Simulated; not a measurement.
What PBE and r²SCAN cost for CaMg2Sb2

The system is a crystal of composition CaMg2Sb2. A relaxation of cell and atoms at the r²SCAN level (5 atoms, 9×9×4 k mesh) took 66 s, on 1 thread of an Intel Xeon 6975P-C (Granite Rapids). Every run below took under five minutes.

Starting cell: 5 atoms, space group P-3m1, edges of 4.669, 4.669 and 7.553 Å, angles of 90°, 90° and 120°, 28.51 Å³ per atom. Relaxations of cell and atoms, run with an electronic-structure code. Settings: a 9×9×4 k mesh; no spin polarisation.

Method  Basis        Relaxed volume (Å³/atom)  Gap (eV)  Wall time  Hardware
PBE     PAW, 420 eV  28.83                     0.84      41 s       1 thread, Intel Xeon Platinum 8259CL (Cascade Lake)
r²SCAN  PAW, 500 eV  28.46                     1.23      66 s       1 thread, Intel Xeon 6975P-C (Granite Rapids)

No ratio is drawn from the two times, since the runs differ in hardware and settings.

The r²SCAN run was launched with:
    dft run input.yaml --threads 1 --pin off --max-ram 2560MiB --backend cpu --events-out ev --progress --plain --runs-dir out

Each time is the wall time of a single run on a shared host, where other jobs can slow it. The program was a development build of December 2026, and later builds may differ in speed. Gaps are read on the k mesh, which can miss the band edges. Results belong to these settings; their convergence is not shown here.
